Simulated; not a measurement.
# CH2Cl3Nb: results and run times by method

CH2Cl3Nb has 7 atoms, and is taken here with a charge of +1 and with spin multiplicity 2. A run at the PBE0-D4/def2-TZVP level (194 basis functions) finished in 4.0 s, on 4 threads of an Intel Xeon Platinum 8488C (Sapphire Rapids), building on an earlier run.

Neighbour distances: Nb–Cl 2.29 to 2.31 Å, Nb–C 1.90 Å, C–H 1.11 Å. Single points, run with an electronic-structure code. Settings: def2-TZVP (194 functions); unrestricted; no search from other starts; core potential; started from an earlier run. Each run used 4 threads of an Intel Xeon Platinum 8488C (Sapphire Rapids).
- PBE-D4: 2.4 s; energy −1476.21527 hartree
- r²SCAN-D4: 5.0 s; energy −1476.71836 hartree
- PBE0-D4: 4.0 s; energy −1476.27384 hartree

No ratio to PBE-D4 is drawn for r²SCAN-D4 or PBE0-D4, because of a start from an earlier run.

The PBE0-D4 run was launched with `dft run in.yaml --threads 4 --pin off --events-out ev --progress --plain --max-ram 3916MiB`.

Times are wall-clock times, each measured once on a host shared with other jobs, which makes it rough. The times of the program are those of a development build of December 2026. Results belong to these settings; their convergence is not shown here.
